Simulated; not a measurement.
# Timings for PtTe2: PBE, PBE0 and more

PtTe2 has 3 atoms, and is taken here with a charge of −1 and with spin multiplicity 2. A run at the PBE0-D4/def2-TZVPD level (161 basis functions) needed 18 s, on 2 threads of an Arm Neoverse V2, building on an earlier run.

Neighbour distances: Pt–Te 2.55 Å, Te–Te 2.69 Å. Single points, computed with an electronic-structure code. Settings: def2-TZVPD (161 functions); unrestricted; no search from other starts; core potential; started from an earlier run. Each one ran with 2 threads of an Arm Neoverse V2.
- PBE-D4: 12 s; energy −655.57326 hartree
- r²SCAN-D4: 29 s; energy −655.79059 hartree
- PBE0-D4: 18 s; energy −655.54684 hartree

No ratio to PBE-D4 is drawn for r²SCAN-D4 or PBE0-D4, because of a start from an earlier run. The highest filled level lies above zero in at least one run, where the extra charge is then held only by the finite basis.

The PBE0-D4 run was launched with `dft run in.yaml --threads 2 --pin off --events-out ev --progress --plain --max-ram 4352MiB`.

Each time is the wall time of a single run on a host shared with other jobs, which makes it rough. The times of the program are those of a development build of December 2026. The results hold for the settings shown, and need not be converged.
